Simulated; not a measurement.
The cost of calculations on CH10AsSi2

CH10AsSi2 (SMILES C[SiH2][AsH2+][SiH3]) has 14 atoms, and is taken here with a charge of +1 and with spin multiplicity 1. A run at the CCSD(T)/def2-SVP level (132 basis functions) took 8.7 s, on 2 threads of an AMD EPYC 9R45 (Zen 5). Every run below took under ten seconds.

Neighbour distances include: Si–As 2.39 to 2.41 Å, Si–C 1.86 Å, As–H 1.50 Å, Si–H 1.48 to 1.49 Å. Single points, run with an electronic-structure code. Each run used 2 threads of an AMD EPYC 9R45 (Zen 5).

Method   Basis                       Energy (hartree)  Correlation energy (hartree)  HOMO–LUMO gap (eV)  Wall time  Notes
PBE0     def2-SVPD (186 functions)   −2857.68218       –                             8.36                3.6 s      also forces
MP2      def2-TZVPP (303 functions)  −2856.27858       −0.69975                      –                   5.1 s      20 frozen orbitals
CCSD(T)  def2-SVP (132 functions)    −2855.71532       −0.66979                      –                   8.7 s      20 frozen orbitals

No ratio to PBE0/def2-SVPD is drawn for MP2/def2-TZVPP or CCSD(T)/def2-SVP, since the runs differ in settings.

Another geometry was used too. Neighbour distances include: Si–As 2.40 to 2.44 Å, Si–C 1.89 Å, As–H 1.48 Å, Si–H 1.46 to 1.47 Å. Single point, computed with an electronic-structure code. Settings: def2-SVP (132 functions); no search from other starts. r²SCAN-D4 took 1.2 s on 2 threads of an AMD EPYC 9R45 (Zen 5). Result: energy −2858.15197 hartree.

The CCSD(T)/def2-SVP run was launched with:
    dft run input.yaml --threads 2 --pin off --max-ram 4350MiB --events-out events.jsonl --progress --plain --runs-dir runs

Times are wall-clock times, each measured once on a shared host, where other jobs can slow it. The program was a development build of December 2026, and later builds may differ in speed. Unless noted, its times include a search for a lower state from other starts. Results belong to these settings; their convergence is not shown here.
